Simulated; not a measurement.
# GaAsH2 at 11 levels of theory: results, times and hardware

GaAsH2 has 4 atoms, and is taken here with a charge of +1 and with spin multiplicity 4, which need not be its ground state. A run at the CCSDTQ/cc-pVDZ level (64 basis functions) needed 32 s, on one NVIDIA H100 GPU and 2 threads of an AMD EPYC 7R13 (Zen 3). Every run below took under a minute.

Neighbour distances: Ga–As 2.47 Å, As–H 1.53 Å, Ga–H 1.61 Å. Single points, run with an electronic-structure code.

| Method | Basis | Energy (hartree) | Correlation energy (hartree) | Wall time | Hardware | Notes |
| --- | --- | --- | --- | --- | --- | --- |
| PBE | cc-pVTZ (114 functions) | −4160.98306 | – | 6.5 s | 1 × NVIDIA H100 + 2 threads, AMD EPYC 7R13 (Zen 3) | unrestricted |
| r²SCAN | cc-pVTZ (114 functions) | −4161.59353 | – | 5.5 s | 1 × NVIDIA H100 + 2 threads, AMD EPYC 7R13 (Zen 3) | unrestricted |
| HF | cc-pVTZ (114 functions) | −4158.36540 | – | 3.5 s | 1 thread, AMD EPYC 7R13 (Zen 3) | unrestricted |
| B3LYP | cc-pVTZ (114 functions) | −4161.70880 | – | 4.6 s | 1 × NVIDIA H100 + 2 threads, AMD EPYC 7R13 (Zen 3) | unrestricted |
| HSE06 | cc-pVTZ (114 functions) | −4161.09090 | – | 5.5 s | 1 × NVIDIA H100 + 2 threads, AMD EPYC 7R13 (Zen 3) | unrestricted |
| ωB97M-V | cc-pVTZ (114 functions) | −4161.37690 | – | 9.0 s | 1 × NVIDIA H100 + 2 threads, AMD EPYC 7R13 (Zen 3) | unrestricted |
| B2PLYP | cc-pVTZ (114 functions) | −4160.78551 | – | 7.0 s | 1 × NVIDIA H100 + 2 threads, AMD EPYC 7R13 (Zen 3) | 28 frozen orbitals; unrestricted |
| RPA@PBE | cc-pVTZ (114 functions) | −4158.63909 | −0.32107 | 5.5 s | 1 × NVIDIA H100 + 2 threads, AMD EPYC 7R13 (Zen 3) | 28 frozen orbitals; unrestricted |
| CCSD(T) | cc-pVTZ (114 functions) | −4158.54218 | −0.17678 | 8.5 s | 1 × NVIDIA H100 + 2 threads, AMD EPYC 7R13 (Zen 3) | 28 frozen orbitals; unrestricted |
| CCSDT(Q) | cc-pVTZ (114 functions) | −4158.54372 | −0.17832 | 21 s | 1 × NVIDIA H100 + 2 threads, AMD EPYC 7R13 (Zen 3) | 28 frozen orbitals; unrestricted |
| CCSDTQ | cc-pVDZ (64 functions) | −4158.36759 | −0.15597 | 32 s | 1 × NVIDIA H100 + 2 threads, AMD EPYC 7R13 (Zen 3) | 28 frozen orbitals; restricted open-shell |

No ratio to PBE/cc-pVTZ is drawn for the higher levels, because of different settings or searches for a lower state. CCSDT(Q)/cc-pVTZ lies 1.54 millihartree below CCSD(T)/cc-pVTZ. The T1 diagnostic reaches 0.048, so coupled cluster is less dependable here than usual.

The CCSDTQ/cc-pVDZ run was launched with `dft run in.yaml --threads 2 --pin off --events-out ev --progress --plain --max-ram 24576MiB --backend cuda --devices 0, --max-vram 18GiB`.

Times are wall-clock times, each measured once on a host shared with other jobs, which makes it rough. Other jobs may have used the GPU too. The times of the program are those of a development build of December 2026. Unless noted, its times include a search for a lower state from other starts. Results belong to these settings; their convergence is not shown here.
